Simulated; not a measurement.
How long does full CI take for BeAlH?

BeAlH has 3 atoms, and is taken here as neutral and with spin multiplicity 3, which need not be its ground state. A run at the full CI/cc-pVDZ level (37 basis functions) finished in 7.4 min, on 1 thread of an Intel Xeon at 2.5 GHz. Every run below took under ten minutes.

Neighbour distances: Be–Al 2.32 Å, Al–H 1.89 Å. Single points, run with an electronic-structure code. Settings: cc-pVDZ (37 functions). Each run used 1 thread of an Intel Xeon at 2.5 GHz.

Method   Energy (hartree)  Correlation energy (hartree)  Wall time  Notes
PBE      −257.47153        –                             9.0 s      unrestricted
B97M-V   −257.60235        –                             28 s       unrestricted
r²SCAN   −257.60295        –                             18 s       unrestricted
HF       −257.02857        –                             6.0 s      unrestricted
B3LYP    −257.66388        –                             19 s       unrestricted
PBE0     −257.49800        –                             12 s       unrestricted
ωB97M-V  −257.59974        –                             20 s       unrestricted
B2PLYP   −257.48955        –                             21 s       6 frozen orbitals; unrestricted
RPA@PBE  −257.20180        −0.19940                      16 s       6 frozen orbitals; unrestricted
CCSD(T)  −257.12567        −0.11119                      2.0 s      6 frozen orbitals; restricted open-shell; no search from other starts
full CI  −257.12764        –                             7.4 min    6 frozen orbitals; restricted open-shell

No ratio to PBE is drawn for the higher levels, because of different settings or searches for a lower state. A busy host probably lengthened several of these runs.

The full CI run was launched with:
    dft run in.yaml --threads 1 --pin off --events-out ev --progress --plain --max-ram 2393MiB

Times are wall-clock times, each measured once on a shared host, where other jobs can slow it. The program was a development build of December 2026, and later builds may differ in speed. Unless noted, its times include a search for a lower state from other starts. The results hold for the settings shown, and need not be converged.
